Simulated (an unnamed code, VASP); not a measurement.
# Cs3ScBr6: results and run times by method

The system is a crystal of composition Cs3ScBr6. A relaxation of cell and atoms at the r²SCAN+rVV10 level (10 atoms, 4×4×4 k mesh) needed 5.6 min in the unnamed code, on 4 threads of an Intel Xeon at 2.5 GHz (Skylake/Cascade Lake).

Starting cell: 10 atoms, space group R-3, edges of 8.086 Å, angles of 64.3°, 40.95 Å³ per atom. Relaxation of cell and atoms, run with the unnamed code. Settings: plane waves to 500 eV with PAW; a 4×4×4 k mesh; no spin polarisation. r²SCAN+rVV10 took 5.6 min on 4 threads of an Intel Xeon at 2.5 GHz (Skylake/Cascade Lake). Result: relaxed volume 40.46 Å³/atom, gap 3.83 eV.

The cell is the same as at the start above. Single point with forces and stress, computed with VASP 6.6.1. Settings: plane waves to 500 eV with PAW (Br, Cs_sv, Sc_sv); a 4×4×4 k mesh; no spin polarisation; PBEsol. Result: gap 3.41 eV, pressure 0.0 GPa, largest force 0.019 eV/Å.

The r²SCAN+rVV10 run was launched with `dft run input.yaml --threads 4 --pin off --max-ram 4608MiB --backend cpu --events-out ev --progress --plain --runs-dir out`.

Times are wall-clock times, each measured once on a shared host, where other jobs can slow it. The unnamed code was a development build of December 2026, and later builds may differ in speed. Gaps are read on the k mesh, which can miss the band edges. Results belong to these settings; their convergence is not shown here.
